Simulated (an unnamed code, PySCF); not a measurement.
Timings for CH5NOSi: BLYP, CCSD(T) and more

CH5NOSi (SMILES N[SiH2]C=O) has 9 atoms, and is taken here as neutral and with spin multiplicity 1. A run at the CCSD(T)/def2-TZVPP level (205 basis functions) took 71 s in the unnamed code, on 2 threads of an Arm Neoverse V1.

Neighbour distances include: Si–N 1.70 Å, Si–C 1.92 Å, C–O 1.21 Å, Si–H 1.49 Å. Single points, computed with the unnamed code. Each one ran with 2 threads of an Arm Neoverse V1.

Method     Basis                       Energy (hartree)  Correlation energy (hartree)  HOMO–LUMO gap (eV)  Dipole (D)  Wall time  Notes
BLYP-D4    def2-TZVPP (205 functions)  −460.63117        –                             2.99                –           2.2 s
revPBE-D4  def2-TZVPP (205 functions)  −460.57061        –                             2.97                –           2.1 s
B97M-V     def2-TZVPP (205 functions)  −460.55716        –                             3.61                –           10 s
r²SCAN-D4  def2-TZVPP (205 functions)  −460.54637        –                             3.39                1.68        5.5 s      also forces
HSE06-D4   def2-TZVPP (205 functions)  −460.33668        –                             4.77                –           3.2 s
LC-ωPBE    def2-TZVPP (205 functions)  −460.46749        –                             10.78               –           2.8 s
PBE0-D4    def2-TZVPP (205 functions)  −460.35214        –                             5.57                –           2.8 s
PBE-QIDH   def2-TZVPP (205 functions)  −460.23715        –                             –                   –           6.0 s      8 frozen orbitals
MP2        def2-QZVPP (391 functions)  −459.90774        −0.77674                      –                   –           20 s       8 frozen orbitals
RPA@PBE    def2-TZVPP (205 functions)  −460.24603        −1.18418                      –                   –           6.0 s      8 frozen orbitals
CCSD(T)    def2-TZVPP (205 functions)  −459.89774        −0.78416                      –                   –           71 s       8 frozen orbitals

On like hardware and at like settings, PBE-QIDH/def2-TZVPP took about 2.7 times as long as BLYP-D4/def2-TZVPP, RPA@PBE/def2-TZVPP about 2.7 times and CCSD(T)/def2-TZVPP about 32 times. No ratio to BLYP-D4/def2-TZVPP is drawn for r²SCAN-D4/def2-TZVPP or MP2/def2-QZVPP, since the runs differ in settings.

Another geometry was used too. Neighbour distances include: Si–N 1.72 Å, Si–C 1.92 Å, C–O 1.20 Å, Si–H 1.46 to 1.47 Å. NMR calculations with field gradients, computed with PySCF 2.14.0 (with in-house routines). Settings: density fitting. Hardware for each run: 1 thread of an Intel Xeon Platinum 8488C (Sapphire Rapids).

Method  Basis                     Mean C shielding (ppm)  Mean H shielding (ppm)  HOMO–LUMO gap (eV)  Notes
KT2     def2-SVP (85 functions)   −24.5                   27.33                   2.99                also a triplet excitation
PBE0    pcSseg-1 (100 functions)  −64.8                   27.15                   5.42

The CCSD(T)/def2-TZVPP run was launched with:
    dft run in.yaml --threads 2 --pin off --events-out ev --progress --plain --max-ram 4352MiB

Each time is the wall time of a single run on a host shared with other jobs, which makes it rough. The times of the unnamed code are those of a development build of December 2026. Unless noted, its times include a search for a lower state from other starts. The results hold for the settings shown, and need not be converged.
